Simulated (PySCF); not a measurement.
# SmH6O3 at 2 levels of theory: results, times and hardware

SmH6O3 has 10 atoms, and is taken here with a charge of +2 and with spin multiplicity 1. A run at the B3LYP level (103 basis functions) needed 8.0 s in PySCF, on 2 threads of an Arm Neoverse N1, building on an earlier run.

Neighbour distances: Sm–O 2.51 Å, O–H 0.97 Å. Single points with forces, run with PySCF 2.14.0. Settings: Sm lcecp-0-SVP with ECP52, O def2-SVP, H def2-SVP (103 functions); density fitting; 6 f electrons in the core, outside the multiplicity; started from an earlier run. Each one ran with 2 threads of an Arm Neoverse N1.

| Method | Energy (hartree) | HOMO–LUMO gap (eV) | Wall time |
| --- | --- | --- | --- |
| HF | −256.00895 | 16.38 | 3.7 s |
| B3LYP | −257.53258 | 8.36 | 8.0 s |

No ratio is drawn from the two times, because of a start from an earlier run.

The B3LYP run was launched with `OMP_NUM_THREADS=2 python run.py`.

Times are wall-clock times, each measured once on a host shared with other jobs, which makes it rough. The results hold for the settings shown, and need not be converged.
